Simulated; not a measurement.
# What PBEsol and r²SCAN cost for InAl7P8

The system is a periodic cell of composition InAl7P8. A run at the r²SCAN level (64 atoms, 1×1×1 shifted k mesh) took 7.1 s, on one NVIDIA H100 GPU and 4 threads of an AMD EPYC 7R13 (Zen 3). Every run below took under ten seconds.

Cell: 64 atoms, edges of 11.037 Å, angles of 90°, 21.01 Å³ per atom. Single point with forces, populations and analysis of states, run with an electronic-structure code. Settings: plane waves to 500 eV with PAW; a 1×1×1 shifted k mesh; no spin polarisation; symmetry off. r²SCAN took 7.1 s on one NVIDIA H100 GPU and 4 threads of an AMD EPYC 7R13 (Zen 3). Result: gap 2.47 eV, largest force 0.096 eV/Å.

Starting cell: 64 atoms, space group P1, edges of 11.038 Å, angles of 90°, 21.01 Å³ per atom. Relaxation of the atoms and part of the cell, computed with an electronic-structure code. Further output: populations. Settings: plane waves to 420 eV with PAW; a 1×1×1 shifted k mesh; no spin polarisation; symmetry off. PBEsol took 9.6 s on one NVIDIA H100 GPU and 4 threads of an AMD EPYC 7R13 (Zen 3). Result: relaxed volume 21.01 Å³/atom, gap 2.02 eV.

The r²SCAN run was launched with `dft run in.yaml --threads 4 --pin off --max-ram 42750MiB --runs-dir r --events-out ev --progress --plain --backend cuda --devices 0, --max-vram 37GiB`.

Times are wall-clock times, each measured once on a shared host, where other jobs can slow it. Other jobs may have used the GPU too. The times of the program are those of a development build of December 2026. Gaps are read on the k mesh, which can miss the band edges. The results hold for the settings shown, and need not be converged.
